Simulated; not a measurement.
# Hf3SnSe8: results and run times by method

The system is a crystal of composition Hf3SnSe8. A run at the r²SCAN level (12 atoms, 6×10×4 k mesh) finished in 5.2 min, on 4 threads of an Intel Xeon Platinum 8375C (Ice Lake).

Cell: 12 atoms, space group P2/m, edges of 6.624, 3.783 and 14.179 Å, angles of 90°, 90.7° and 90°, 29.61 Å³ per atom. Single points with forces and stress, run with an electronic-structure code. Settings: no spin polarisation. Each one ran with 4 threads of an Intel Xeon Platinum 8375C (Ice Lake).
- PBE (plane waves to 420 eV with PAW; 4×4×2 mesh): 14 s; no gap, pressure 0.2 GPa, largest force 0.041 eV/Å
- r²SCAN (plane waves to 500 eV with PAW; 6×10×4 mesh; also bands on a path, DOS, populations and fields on a grid): 5.2 min; no gap, pressure −1.3 GPa, largest force 0.315 eV/Å

No ratio is drawn from the two times, since the runs differ in settings.

The r²SCAN run was launched with `dft run input.yaml --threads 4 --pin off --max-ram 8192MiB --backend cpu --events-out ev --progress --plain --runs-dir out`.

Times are wall-clock times, each measured once on a shared host, where other jobs can slow it. The times of the program are those of a development build of December 2026. The results hold for the settings shown, and need not be converged.
